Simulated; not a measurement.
# What PBE and CCSD(T) cost for TiSiH3F5

TiSiH3F5 has 10 atoms, and is taken here as neutral and with spin multiplicity 1. A run at the CCSD(T)/def2-TZVPPD level (366 basis functions) finished in 14 s, on one NVIDIA H100 GPU and 2 threads of an AMD EPYC 7R13 (Zen 3).

Neighbour distances: Ti–F 1.74 to 2.51 Å, Si–F 1.63 Å, Si–H 1.48 Å. Single points, computed with an electronic-structure code.

| Method | Basis | Energy (hartree) | Correlation energy (hartree) | HOMO–LUMO gap (eV) | Wall time | Hardware | Notes |
| --- | --- | --- | --- | --- | --- | --- | --- |
| BLYP-D4 | def2-TZVPPD (366 functions) | −1640.60780 | – | – | 2.7 s | 1 × NVIDIA H100 + 2 threads, AMD EPYC 7R13 (Zen 3) |  |
| PBE-D4 | def2-TZVPPD (366 functions) | −1639.75578 | – | – | 3.4 s | 1 × NVIDIA H100 + 2 threads, AMD EPYC 7R13 (Zen 3) |  |
| B97M-V | def2-TZVPPD (366 functions) | −1640.11610 | – | – | 3.4 s | 1 × NVIDIA H100 + 2 threads, AMD EPYC 7R13 (Zen 3) |  |
| r²SCAN-D4 | def2-TZVPPD (366 functions) | −1640.33919 | – | – | 3.6 s | 1 × NVIDIA H100 + 2 threads, AMD EPYC 7R13 (Zen 3) |  |
| HF | STO-3G (55 functions) | −1617.80656 | – | – | 0.71 s | 2 threads, AMD EPYC 7R13 (Zen 3) |  |
| B3LYP-D4 | def2-TZVPPD (366 functions) | −1640.63544 | – | – | 2.5 s | 1 × NVIDIA H100 + 2 threads, AMD EPYC 7R13 (Zen 3) |  |
| PBE0-D4 | def2-TZVPPD (366 functions) | −1639.77456 | – | 7.53 | 3.1 s | 1 × NVIDIA H100 + 2 threads, AMD EPYC 7R13 (Zen 3) |  |
| ωB97M-V | def2-TZVPPD (366 functions) | −1640.36857 | – | – | 3.7 s | 1 × NVIDIA H100 + 2 threads, AMD EPYC 7R13 (Zen 3) |  |
| B2PLYP | def2-TZVPPD (366 functions) | −1640.04384 | – | – | 3.5 s | 1 × NVIDIA H100 + 2 threads, AMD EPYC 7R13 (Zen 3) | 15 frozen orbitals |
| MP2 | def2-QZVPPD (598 functions) | −1638.89605 | −1.98523 | – | 4.3 s | 1 × NVIDIA H100 + 2 threads, AMD EPYC 7R13 (Zen 3) | 15 frozen orbitals |
| CCSD(T) | def2-TZVPPD (366 functions) | −1638.77718 | −1.91186 | – | 14 s | 1 × NVIDIA H100 + 2 threads, AMD EPYC 7R13 (Zen 3) | 15 frozen orbitals |

No ratio to PBE-D4/def2-TZVPPD is drawn for the higher levels, because of different settings or a GPU on a shared host.

The CCSD(T)/def2-TZVPPD run was launched with `dft run in.yaml --threads 2 --pin off --events-out ev --progress --plain --max-ram 22528MiB --backend cuda --devices 0, --max-vram 18GiB`.

Each time is the wall time of a single run on a host shared with other jobs, which makes it rough. Other jobs may have used the GPU too. The times of the program are those of a development build of December 2026. Unless noted, its times include a search for a lower state from other starts. The results hold for the settings shown, and need not be converged.
